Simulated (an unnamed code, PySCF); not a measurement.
# What BP86 and PBE0 cost for C3H5F2N

C3H5F2N (SMILES FC(F)C1CN1) has 11 atoms, and is taken here as neutral and with spin multiplicity 1. An NMR calculation at the PBE0/pcSseg-1 level (127 basis functions) needed 9.6 s in PySCF, on 1 thread of an Arm Neoverse V1.

Neighbour distances include: C–F 1.35 to 1.36 Å, C–N 1.44 Å, C–C 1.48 to 1.51 Å, N–H 1.01 Å. NMR calculations, computed with PySCF 2.14.0 (with in-house routines). Settings: density fitting. Each run used 1 thread of an Arm Neoverse V1.
- BP86 (pcSseg-1, 127 functions; also field gradients): 14 s; mean C shielding 119.1 ppm, mean H shielding 29.35 ppm, HOMO–LUMO gap 6.56 eV
- BHandHLYP (6-31G*, 94 functions): 5.5 s; mean C shielding 141.6 ppm, mean H shielding 30.36 ppm, HOMO–LUMO gap 11.92 eV
- PBE0 (pcSseg-1, 127 functions; also field gradients): 9.6 s; mean C shielding 126.7 ppm, mean H shielding 29.41 ppm, HOMO–LUMO gap 8.75 eV

No ratio to BP86/pcSseg-1 is drawn for BHandHLYP/6-31G* or PBE0/pcSseg-1, since the runs differ in settings.

Another geometry was used too. Neighbour distances include: C–F 1.36 Å, C–N 1.44 to 1.45 Å, C–C 1.48 to 1.51 Å, N–H 1.02 Å. Single point, computed with the unnamed code. Settings: def2-SVP (109 functions); no search from other starts. r²SCAN-D4 result: energy −371.25298 hartree.

The r²SCAN-D4/def2-SVP run was launched with `dft run input.yaml --threads 2 --pin off --max-ram 4350MiB --events-out events.jsonl --progress --plain --runs-dir runs`.

Each time is the wall time of a single run on a host shared with other jobs, which makes it rough. The results hold for the settings shown, and need not be converged.
